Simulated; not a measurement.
# The cost of calculations on Ba4Ti4O11

The system is a supercell of composition Ba4Ti4O11 with a charge of +1 per cell. A run at the r²SCAN level (19 atoms, 3×3×3 k mesh) finished in 54 s, on 4 threads of an Intel Xeon Platinum 8488C (Sapphire Rapids). Every run below took under five minutes.

Starting cell: 19 atoms, edges of 6.939 Å, angles of 109.5°, 13.53 Å³ per atom. Relaxation of the atoms, computed with an electronic-structure code. Further output: populations and field gradients. Settings: plane waves to 420 eV with PAW; a 3×3×3 k mesh; spin-polarised. PBE took 93 s on 4 threads of an Intel Xeon Platinum 8488C (Sapphire Rapids). Result: no gap, net moment 0.33 μB.

Cell: 19 atoms, edges of 6.939 Å, angles of 109.5°, 13.53 Å³ per atom. Its atoms' positions may differ from those above. Single point with forces, stress, populations and field gradients, run with an electronic-structure code. Settings: plane waves to 500 eV with PAW; a 3×3×3 k mesh; spin-polarised. r²SCAN took 54 s on 4 threads of an Intel Xeon Platinum 8488C (Sapphire Rapids). Result: no gap, largest force 0.145 eV/Å, net moment 0.36 μB.

The r²SCAN run was launched with `dft run input.yaml --threads 4 --pin off --max-ram 8192MiB --backend cpu --events-out ev --progress --plain --runs-dir out`.

Times are wall-clock times, each measured once on a shared host, where other jobs can slow it. The program was a development build of December 2026, and later builds may differ in speed. With spin, its times can include a search for a lower state. Results belong to these settings; their convergence is not shown here.
